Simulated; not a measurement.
# How long does B2PLYP take for C6F5I?

C6F5I has 12 atoms, and is taken here with a charge of +1 and with spin multiplicity 2. A run at the B2PLYP/def2-TZVPP level finished in 63 s, on 8 threads of an Intel Xeon Platinum 8259CL (Cascade Lake). Every run below took under five minutes.

Neighbour distances: C–I 2.01 Å, C–F 1.29 to 1.30 Å, C–C 1.37 to 1.42 Å. Single points, run with an electronic-structure code. Settings: def2-TZVPP; unrestricted; core potential. Hardware for each run: 8 threads of an Intel Xeon Platinum 8259CL (Cascade Lake).

| Method | Energy (hartree) | Wall time | Notes |
| --- | --- | --- | --- |
| LDA | −1019.89605 | 9.7 s |  |
| PBE-D4 | −1024.76548 | 14 s |  |
| r²SCAN-D4 | −1025.28727 | 24 s |  |
| B3LYP-D4 | −1025.59378 | 32 s |  |
| PBE0-D4 | −1024.77508 | 25 s |  |
| ωB97M-V | −1025.28477 | 97 s |  |
| B2PLYP | −1024.85866 | 63 s | 15 frozen orbitals |

No ratio to PBE-D4 is drawn for the higher levels, because of searches for a lower state.

The B2PLYP run was launched with `dft run input.yaml --threads 8 --pin off --max-ram 22528MiB --backend cpu --events-out ev --progress --plain --runs-dir out`.

Each time is the wall time of a single run on a shared host, where other jobs can slow it. The times of the program are those of a development build of December 2026. Unless noted, its times include a search for a lower state from other starts. The results hold for the settings shown, and need not be converged.
